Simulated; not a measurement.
# Timings for C3H5FSn: PBE, CCSD(T) and more

C3H5FSn (SMILES C#[C][SnH]([CH3])[F]) has 10 atoms, and is taken here as neutral and with spin multiplicity 1. A run at the CCSD(T)/def2-SVP level (107 basis functions) took 87 s, on 1 thread of an Arm Neoverse V2.

Neighbour distances include: Sn–F 1.93 Å, Sn–C 2.08 to 2.12 Å, C–C 1.21 Å, Sn–H 1.70 Å. Single points, run with an electronic-structure code. Settings: def2-SVP (107 functions); core potential. Each run used 1 thread of an Arm Neoverse V2.

| Method | Energy (hartree) | Correlation energy (hartree) | HOMO–LUMO gap (eV) | Wall time | Notes |
| --- | --- | --- | --- | --- | --- |
| PBE | −430.97760 | – | 5.58 | 9.6 s |  |
| SVWN5 | −429.16400 | – | 5.48 | 6.6 s |  |
| r²SCAN | −431.20167 | – | 6.11 | 21 s |  |
| HF | −429.08379 | – | 13.72 | 5.4 s |  |
| B3LYP | −431.31525 | – | 7.21 | 12 s |  |
| BHLYP | −431.05730 | – | 9.68 | 14 s |  |
| PBE0 | −431.00367 | – | 7.71 | 12 s |  |
| MP2 | −429.77473 | −0.69093 | – | 6.9 s | 8 frozen orbitals |
| CCSD(T) | −429.83657 | −0.75277 | – | 87 s | 8 frozen orbitals |

On like hardware and at like settings, r²SCAN took about 2.2 times as long as PBE, PBE0 about 1.3 times and MP2 about 0.72 times. A ratio under one can come from fewer iterations or a quieter host. No ratio to PBE is drawn for CCSD(T), since the runs differ in settings. MP2 gives 92 % of the correlation energy of CCSD(T).

The CCSD(T) run was launched with `dft run molecule.yaml --threads 1 --pin off --max-ram 2610MiB --events-out events.jsonl --progress --plain --runs-dir runs`.

Times are wall-clock times, each measured once on a shared host, where other jobs can slow it. The times of the program are those of a development build of December 2026. Unless noted, its times include a search for a lower state from other starts. Results belong to these settings; their convergence is not shown here.
